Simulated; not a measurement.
Timings for W17CuS36: PBE, HSE06 and more

The system is a supercell of composition W17CuS36 with a charge of −1 per cell. A run at the HSE06 level (54 atoms, 1×1×1 shifted k mesh) finished in 19 s, on one NVIDIA H100 GPU and 2 threads of an AMD EPYC 7R13 (Zen 3), building on an earlier run. Every run below took under a minute.

Cell: 54 atoms, edges of 9.381, 9.381 and 12.165 Å, angles of 90°, 90° and 120°, 17.17 Å³ per atom. Single points with forces, run with an electronic-structure code. Settings: a 1×1×1 shifted k mesh; no spin polarisation. Each one ran with one NVIDIA H100 GPU and 2 threads of an AMD EPYC 7R13 (Zen 3).

Method  Basis                         Gap (eV)  Largest force (eV/Å)  Wall time  Notes
PBE     PAW (an earlier set), 420 eV  0.33      0.031                 3.9 s      started from an earlier run; also populations and analysis of states
r²SCAN  PAW (an earlier set), 500 eV  0.43      0.339                 4.9 s
HSE06   PAW (an earlier set), 420 eV  –         0.581                 19 s       started from an earlier run; also populations and analysis of states

No ratio to PBE is drawn for r²SCAN or HSE06, because of different settings or a start from an earlier run. At one k point in this cell, the results of HSE06 may be off.

Each time is the wall time of a single run on a shared host, where other jobs can slow it. Other jobs may have used the GPU too. The times of the program are those of a development build of December 2026. Gaps lie between the cell's highest filled and lowest empty level on the k mesh. The 1×1×1 mesh is coarse, and a denser one would cost more. The results hold for the settings shown, and need not be converged.
